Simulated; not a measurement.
# What r²SCAN and CCSD(T) cost for C4H12BNSi

C4H12BNSi (SMILES BN([SiH3])C1CCC1) has 19 atoms, and is taken here as neutral and with spin multiplicity 1. A run at the CCSD(T)/def2-SVP level (162 basis functions) needed 60 s, on 4 threads of an Arm Neoverse V1.

Neighbour distances include: Si–N 1.78 Å, C–N 1.47 Å, C–C 1.55 Å, B–N 1.40 Å. Single points, run with an electronic-structure code. Each run used 4 threads of an Arm Neoverse V1.
- MP2 (def2-TZVPP, 396 functions; 11 frozen orbitals): 16 s; energy −527.75601 hartree, correlation energy −1.12276 hartree
- CCSD(T) (def2-SVP, 162 functions; 11 frozen orbitals): 60 s; energy −527.30826 hartree, correlation energy −1.03652 hartree

No ratio is drawn from the two times, since the runs differ in settings.

Another geometry was used too. Neighbour distances include: Si–N 1.75 Å, C–N 1.45 Å, C–C 1.54 Å, B–N 1.40 Å. Single point, computed with an electronic-structure code. Settings: def2-SVP (162 functions); no search from other starts. r²SCAN-D4 took 3.3 s on 4 threads of an Arm Neoverse V1. Result: energy −528.30133 hartree.

The CCSD(T)/def2-SVP run was launched with `dft run input.yaml --threads 4 --pin off --max-ram 7830MiB --events-out events.jsonl --progress --plain --runs-dir runs`.

Times are wall-clock times, each measured once on a shared host, where other jobs can slow it. The times of the program are those of a development build of December 2026. Unless noted, its times include a search for a lower state from other starts. Results belong to these settings; their convergence is not shown here.
